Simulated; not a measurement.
# DyCl3: results and run times by method

DyCl3 has 4 atoms, and is taken here as neutral and with spin multiplicity 6, which need not be its ground state. A run at the CCSD(T)/def2-SVP level (132 basis functions) needed 96 s, on 4 threads of an Intel Xeon 6975P-C (Granite Rapids), building on an earlier run. Every run below took under five minutes.

Neighbour distances: Dy–Cl 2.43 Å. Single points, run with an electronic-structure code. Settings: unrestricted; no search from other starts; core potential; started from an earlier run. Each one ran with 4 threads of an Intel Xeon 6975P-C (Granite Rapids).

| Method | Basis | Energy (hartree) | Correlation energy (hartree) | Dipole (D) | Wall time | Notes |
| --- | --- | --- | --- | --- | --- | --- |
| PBE-D4 | def2-TZVP (204 functions) | −2264.88817 | – | 0.93 | 25 s | also forces |
| r²SCAN-D4 | def2-TZVP (204 functions) | −2265.03116 | – | – | 79 s |  |
| BHLYP-D4 | def2-TZVP (204 functions) | −2264.92031 | – | – | 31 s |  |
| LC-ωPBE | def2-TZVP (204 functions) | −2265.07015 | – | – | 22 s |  |
| PBE0-D4 | def2-TZVP (204 functions) | −2264.82162 | – | – | 26 s |  |
| B2PLYP | def2-TZVP (204 functions) | −2264.35894 | – | – | 75 s | 19 frozen orbitals |
| MP2 | def2-TZVP (204 functions) | −2262.28672 | −1.60418 | – | 29 s | 19 frozen orbitals |
| RPA@PBE | def2-TZVP (204 functions) | −2262.83117 | −2.31764 | – | 28 s | 19 frozen orbitals |
| CCSD(T) | def2-SVP (132 functions) | −2261.49562 | −1.30249 | – | 96 s | 19 frozen orbitals |

No ratio to PBE-D4/def2-TZVP is drawn for the higher levels, since the runs differ in settings.

The CCSD(T)/def2-SVP run was launched with `dft run in.yaml --threads 4 --pin off --events-out ev --progress --plain --max-ram 8704MiB`.

Each time is the wall time of a single run on a host shared with other jobs, which makes it rough. The times of the program are those of a development build of December 2026. The results hold for the settings shown, and need not be converged.
